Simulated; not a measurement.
CH5F2GaSi at 2 levels of theory: results, times and hardware

CH5F2GaSi (SMILES C[SiH+][GaH-]([F])[F]) has 10 atoms, and is taken here as neutral and with spin multiplicity 1. A run at the r²SCAN-D4/def2-SVP level (117 basis functions) took 1.2 s, on 2 threads of an Intel Xeon 6975P-C (Granite Rapids). Every run below took under ten seconds.

Neighbour distances include: Ga–Si 2.48 Å, Ga–F 1.76 to 1.80 Å, Si–C 1.91 Å, Ga–H 1.52 Å. Single points, run with an electronic-structure code. Each run used 2 threads of an Intel Xeon 6975P-C (Granite Rapids).

Method     Basis                     Energy (hartree)  HOMO–LUMO gap (eV)  Wall time  Notes
r²SCAN-D4  def2-SVP (117 functions)  −2454.51691       2.61                1.2 s      no search from other starts
HF         STO-3G (47 functions)     −2422.83124       –                   0.20 s

No ratio is drawn from the two times, since the runs differ in settings.

The r²SCAN-D4/def2-SVP run was launched with:
    dft run input.yaml --threads 2 --pin off --max-ram 4350MiB --events-out events.jsonl --progress --plain --runs-dir runs

Each time is the wall time of a single run on a host shared with other jobs, which makes it rough. The program was a development build of December 2026, and later builds may differ in speed. Unless noted, its times include a search for a lower state from other starts. The results hold for the settings shown, and need not be converged.
